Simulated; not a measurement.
# The cost of calculations on Si2N2H6OF2

Si2N2H6OF2 (SMILES N[SiH2]O[Si](N)(F)F) has 13 atoms, and is taken here as neutral and with spin multiplicity 1. A run at the CCSD(T)/def2-TZVPP level (323 basis functions) needed 9.5 s, on one NVIDIA H100 GPU and 2 threads of an AMD EPYC 7R13 (Zen 3).

Neighbour distances include: Si–F 1.58 to 1.59 Å, Si–O 1.60 to 1.65 Å, Si–N 1.68 to 1.70 Å, Si–H 1.48 Å. Single points, run with an electronic-structure code. Each one ran with one NVIDIA H100 GPU and 2 threads of an AMD EPYC 7R13 (Zen 3).

| Method | Basis | Energy (hartree) | Correlation energy (hartree) | HOMO–LUMO gap (eV) | Dipole (D) | Wall time | Notes |
| --- | --- | --- | --- | --- | --- | --- | --- |
| PBE-D4 | def2-TZVPP (323 functions) | −966.82530 | – | 6.19 | 0.82 | 6.5 s | also forces |
| r²SCAN-D4 | def2-TZVPP (323 functions) | −967.30621 | – | 7.08 | 0.86 | 4.5 s | also forces |
| B3LYP-D4 | def2-TZVPP (323 functions) | −967.59270 | – | 7.93 | 0.89 | 9.1 s | also forces |
| PBE0-D4 | def2-TZVPP (323 functions) | −966.89350 | – | 8.52 | – | 6.5 s |  |
| ωB97X-V | def2-TZVPP (323 functions) | −967.31105 | – | 12.93 | – | 6.0 s |  |
| B2PLYP | def2-TZVPP (323 functions) | −967.06060 | – | – | – | 8.0 s | 15 frozen orbitals |
| MP2 | def2-QZVPP (605 functions) | −966.08924 | −1.50648 | – | – | 8.5 s | 15 frozen orbitals |
| CCSD(T) | def2-TZVPP (323 functions) | −966.01114 | −1.46729 | – | – | 9.5 s | 15 frozen orbitals |

No ratio to PBE-D4/def2-TZVPP is drawn for the higher levels, because of different settings or a GPU on a shared host. A busy host probably lengthened several of these runs.

The CCSD(T)/def2-TZVPP run was launched with `dft run in.yaml --threads 2 --pin off --events-out ev --progress --plain --max-ram 32768MiB --backend cuda --devices 0, --max-vram 18GiB`.

Each time is the wall time of a single run on a shared host, where other jobs can slow it. Other jobs may have used the GPU too. The program was a development build of December 2026, and later builds may differ in speed. Unless noted, its times include a search for a lower state from other starts. The results hold for the settings shown, and need not be converged.
